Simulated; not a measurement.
Timings for Si2NH4ClF2: HF and r²SCAN

Si2NH4ClF2 (SMILES N[Si](F)(Cl)[SiH2]F) has 10 atoms, and is taken here as neutral and with spin multiplicity 1. A run at the r²SCAN-D4/def2-SVP level (116 basis functions) took 2.5 s, on 2 threads of an Arm Neoverse V2.

Neighbour distances include: Si–Cl 2.01 Å, Si–Si 2.29 Å, Si–F 1.61 to 1.63 Å, Si–N 1.71 Å. Single points, run with an electronic-structure code. Each run used 2 threads of an Arm Neoverse V2.

Method     Basis                     Energy (hartree)  HOMO–LUMO gap (eV)  Wall time  Notes
r²SCAN-D4  def2-SVP (116 functions)  −1295.49998       5.44                2.5 s      no search from other starts
HF         STO-3G (46 functions)     −1278.05307       –                   0.24 s

No cost ratio is given, since the runs differ in settings.

The r²SCAN-D4/def2-SVP run was launched with:
    dft run input.yaml --threads 2 --pin off --max-ram 4350MiB --events-out events.jsonl --progress --plain --runs-dir runs

Times are wall-clock times, each measured once on a shared host, where other jobs can slow it. The times of the program are those of a development build of December 2026. Unless noted, its times include a search for a lower state from other starts. Results belong to these settings; their convergence is not shown here.
